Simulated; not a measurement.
What PBE and CCSDTQ cost for GaCl2

GaCl2 has 3 atoms, and is taken here as neutral and with spin multiplicity 4, which need not be its ground state. A run at the CCSDTQ/STO-3G level (36 basis functions) needed 45 s, on 1 thread of an Arm Neoverse V2. Every run below took under a minute.

Neighbour distances: Ga–Cl 2.16 Å. Single points, computed with an electronic-structure code. Each one ran with 1 thread of an Arm Neoverse V2.

Method   Basis                    Energy (hartree)  Correlation energy (hartree)  Wall time  Notes
BLYP     cc-pVDZ (63 functions)   −2845.17030       –                             13 s       unrestricted
PBE      cc-pVDZ (63 functions)   −2844.44085       –                             13 s       unrestricted
r²SCAN   cc-pVDZ (63 functions)   −2845.03684       –                             54 s       unrestricted
HF       cc-pVDZ (63 functions)   −2842.12328       –                             8.0 s      unrestricted
B3LYP    cc-pVDZ (63 functions)   −2845.17559       –                             17 s       unrestricted
PBE0     cc-pVDZ (63 functions)   −2844.54527       –                             18 s       unrestricted
ωB97M-V  cc-pVDZ (63 functions)   −2844.93572       –                             33 s       unrestricted
B2PLYP   cc-pVDZ (63 functions)   −2844.38419       –                             15 s       24 frozen orbitals; unrestricted
MP2      cc-pVDZ (63 functions)   −2842.40081       −0.27752                      19 s       24 frozen orbitals; unrestricted
RPA@PBE  cc-pVDZ (63 functions)   −2842.60796       −0.55401                      24 s       24 frozen orbitals; unrestricted
BCCD(T)  def2-SVP (68 functions)  −2841.92643       −0.31866                      42 s       24 frozen orbitals; unrestricted; also forces
CCSDTQ   STO-3G (36 functions)    −2810.23703       −0.03272                      45 s       24 frozen orbitals; restricted open-shell

No ratio to PBE/cc-pVDZ is drawn for the higher levels, because of different settings or searches for a lower state.

The CCSDTQ/STO-3G run was launched with:
    dft run in.yaml --threads 1 --pin off --events-out ev --progress --plain --max-ram 2393MiB

Times are wall-clock times, each measured once on a shared host, where other jobs can slow it. The times of the program are those of a development build of December 2026. Unless noted, its times include a search for a lower state from other starts. The results hold for the settings shown, and need not be converged.
